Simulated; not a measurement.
# The cost of calculations on Nb3O5

Nb3O5 has 8 atoms, and is taken here as neutral and with spin multiplicity 2. A run at the RPA@PBE/def2-TZVP level (275 basis functions) finished in 28 s, on 4 threads of an Arm Neoverse V2, building on an earlier run. Every run below took under five minutes.

Neighbour distances: Nb–Nb 2.72 to 2.87 Å, Nb–O 1.70 to 1.95 Å, O–O 1.44 Å. Single points, computed with an electronic-structure code. Settings: unrestricted; no search from other starts. Each one ran with 4 threads of an Arm Neoverse V2.

| Method | Basis | Energy (hartree) | Correlation energy (hartree) | Dipole (D) | Wall time | Notes |
| --- | --- | --- | --- | --- | --- | --- |
| LDA | def2-TZVP (275 functions) | −544.47746 | – | – | 5.5 s | core potential; started from an earlier run |
| PBE-D4 | def2-TZVP (275 functions) | −547.12740 | – | 3.66 | 13 s | core potential; started from an earlier run; also forces |
| r²SCAN-D4 | def2-TZVP (275 functions) | −547.31787 | – | – | 29 s | core potential; started from an earlier run |
| HF | STO-3G (106 functions) | −11517.54610 | – | – | 12 s |  |
| BHLYP-D4 | def2-TZVP (275 functions) | −546.82262 | – | – | 86 s | core potential; started from an earlier run |
| HSE06-D4 | def2-TZVP (275 functions) | −546.92675 | – | – | 22 s | core potential; started from an earlier run |
| PBE0-D4 | def2-TZVP (275 functions) | −546.94319 | – | – | 27 s | core potential; started from an earlier run |
| MP2 | def2-TZVP (275 functions) | −545.97833 | −2.30416 | – | 24 s | 5 frozen orbitals; core potential; started from an earlier run |
| RPA@PBE | def2-TZVP (275 functions) | −546.83964 | −3.42312 | – | 28 s | 5 frozen orbitals; core potential; started from an earlier run |

No ratio to PBE-D4/def2-TZVP is drawn for the higher levels, since the runs differ in settings. ⟨S²⟩ of the unrestricted determinant reaches 2.64, against 0.75 for a pure spin state.

The RPA@PBE/def2-TZVP run was launched with `dft run in.yaml --threads 4 --pin off --events-out ev --progress --plain --max-ram 4787MiB`.

Times are wall-clock times, each measured once on a host shared with other jobs, which makes it rough. The program was a development build of December 2026, and later builds may differ in speed. Results belong to these settings; their convergence is not shown here.
